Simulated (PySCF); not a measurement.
# The cost of calculations on C5H7HoS2

C5H7HoS2 has 15 atoms, and is taken here as neutral and with spin multiplicity 1. A run at the TPSSh level (174 basis functions) finished in 21 s in PySCF, on 4 threads of an Arm Neoverse V1, building on an earlier run. Every run below took under a minute.

Neighbour distances include: Ho–S 2.59 Å, Ho–C 2.62 to 2.63 Å, C–C 1.42 Å, S–H 1.35 Å. Single points with forces, computed with PySCF 2.14.0. Settings: Ho lcecp-1-SVP with ECP56, C def2-SVP, H def2-SVP, S def2-SVP (174 functions); density fitting; 10 f electrons in the core, outside the multiplicity; started from an earlier run. Each one ran with 4 threads of an Arm Neoverse V1.
- HF: 7.4 s; energy −1025.45801 hartree, HOMO–LUMO gap 10.06 eV, dipole 1.88 D
- TPSSh: 21 s; energy −1028.60122 hartree, HOMO–LUMO gap 4.21 eV, dipole 1.55 D

No cost ratio is given, because of a start from an earlier run.

The TPSSh run was launched with `OMP_NUM_THREADS=4 python run.py`.

Times are wall-clock times, each measured once on a host shared with other jobs, which makes it rough. The results hold for the settings shown, and need not be converged.
